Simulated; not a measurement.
# C4H5BrGeS: results and run times by method

C4H5BrGeS (SMILES [GeH3][c]1ccc(Br)s1) has 12 atoms, and is taken here as neutral and with spin multiplicity 1. A run at the CCSD(T)/def2-SVP level (163 basis functions) took 74 s, on 2 threads of an Intel Xeon Platinum 8488C (Sapphire Rapids). Every run below took under five minutes.

Neighbour distances include: C–Br 1.88 Å, Ge–C 1.95 Å, C–S 1.74 Å, C–C 1.37 to 1.43 Å. Single points, computed with an electronic-structure code. Each one ran with 2 threads of an Intel Xeon Platinum 8488C (Sapphire Rapids).

| Method | Basis | Energy (hartree) | Correlation energy (hartree) | Wall time | Notes |
| --- | --- | --- | --- | --- | --- |
| MP2 | def2-TZVPP (332 functions) | −5201.07826 | −1.34820 | 21 s | 27 frozen orbitals |
| CCSD(T) | def2-SVP (163 functions) | −5200.03822 | −1.19878 | 74 s | 27 frozen orbitals |

No cost ratio is given, since the runs differ in settings.

Another geometry was used too. Neighbour distances include: C–Br 1.88 Å, Ge–C 1.93 Å, C–S 1.73 Å, C–C 1.36 to 1.41 Å. Single point, computed with an electronic-structure code. Settings: def2-SVP (163 functions); no search from other starts. r²SCAN-D4 took 2.8 s on 2 threads of an Intel Xeon Platinum 8488C (Sapphire Rapids). Result: energy −5203.82315 hartree, HOMO–LUMO gap 4.32 eV.

The CCSD(T)/def2-SVP run was launched with `dft run input.yaml --threads 2 --pin off --max-ram 5220MiB --events-out events.jsonl --progress --plain --runs-dir runs`.

Times are wall-clock times, each measured once on a shared host, where other jobs can slow it. The program was a development build of December 2026, and later builds may differ in speed. Unless noted, its times include a search for a lower state from other starts. Results belong to these settings; their convergence is not shown here.
